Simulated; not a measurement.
# B2F3: results and run times by method

B2F3 (SMILES F[B]B(F)F) has 5 atoms, and is taken here as neutral and with spin multiplicity 2. A geometry optimisation at the MP2/cc-pV(T+d)Z level (150 basis functions) needed 2.8 min, on 4 threads of an Intel Xeon at 2.7 GHz. Every run below took under five minutes.

Neighbour distances at the start: B–F 1.30 to 1.35 Å, B–B 1.66 Å. Geometry optimisations, run with an electronic-structure code. Settings: cc-pV(T+d)Z (150 functions); unrestricted.

| Method | Energy (hartree) | Correlation energy (hartree) | Dipole (D) | Wall time | Hardware | Notes |
| --- | --- | --- | --- | --- | --- | --- |
| LDA | −347.00552 | – | 1.49 | 18 s | 4 threads, Intel Xeon Platinum 8259CL (Cascade Lake) |  |
| PBE | −349.09041 | – | 1.30 | 31 s | 4 threads, Intel Xeon Platinum 8259CL (Cascade Lake) |  |
| r²SCAN | −349.30177 | – | 1.15 | 48 s | 4 threads, Intel Xeon at 2.7 GHz |  |
| HF | −347.93297 | – | 0.64 | 31 s | 4 threads, Intel Xeon Platinum 8259CL (Cascade Lake) |  |
| B3LYP | −349.46137 | – | 1.18 | 41 s | 4 threads, Intel Xeon at 2.7 GHz |  |
| PBE0 | −349.09659 | – | 1.16 | 37 s | 4 threads, Intel Xeon at 2.7 GHz |  |
| MP2 | −348.83620 | −0.90430 | – | 2.8 min | 4 threads, Intel Xeon at 2.7 GHz | 5 frozen orbitals |

No ratio to PBE is drawn for the higher levels, since the runs differ in hardware.

Neighbour distances at the start: B–F 1.29 to 1.32 Å, B–B 1.69 Å. Geometry optimisations, computed with an electronic-structure code. Settings: cc-pV(T+d)Z (150 functions); unrestricted.

| Method | Energy (hartree) | Dipole (D) | Wall time | Hardware | Notes |
| --- | --- | --- | --- | --- | --- |
| PBE | −349.09041 | 1.30 | 8.3 s | 4 threads, Intel Xeon 6975P-C (Granite Rapids) |  |
| B2PLYP | −349.25233 | – | 54 s | 4 threads, AMD EPYC 9R45 (Zen 5) | 5 frozen orbitals |

No ratio is drawn from the two times, since the runs differ in hardware.

The MP2 run was launched with `dft run input.yaml --threads 4 --pin off --max-ram 8192MiB --backend cpu --events-out ev --progress --plain --runs-dir out`.

Times are wall-clock times, each measured once on a host shared with other jobs, which makes it rough. The times of the program are those of a development build of December 2026. Unless noted, its times include a search for a lower state from other starts. Results belong to these settings; their convergence is not shown here.
